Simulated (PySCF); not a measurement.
# The cost of calculations on C3H6F3NSi

C3H6F3NSi (SMILES FC(F)(F)CC=N[SiH3]) has 14 atoms, and is taken here as neutral and with spin multiplicity 1. An NMR calculation at the PBE0/pcSseg-1 level (173 basis functions) finished in 24 s in PySCF, on 1 thread of an Arm Neoverse V1. Every run below took under five minutes.

Neighbour distances include: Si–N 1.72 Å, C–F 1.34 Å, C–N 1.24 Å, C–C 1.51 to 1.52 Å. NMR calculations with field gradients, computed with PySCF 2.14.0 (with in-house routines). Settings: density fitting. Each one ran with 1 thread of an Arm Neoverse V1.
- BP86 (aug-cc-pVDZ, 242 functions; also a triplet excitation): 60 s; mean C shielding 79.1 ppm, mean H shielding 26.44 ppm, HOMO–LUMO gap 3.75 eV
- PBE0 (pcSseg-1, 173 functions): 24 s; mean C shielding 69.5 ppm, mean H shielding 26.72 ppm, HOMO–LUMO gap 6.25 eV

No ratio is drawn from the two times, since the runs differ in settings.

Times are wall-clock times, each measured once on a shared host, where other jobs can slow it. The results hold for the settings shown, and need not be converged.
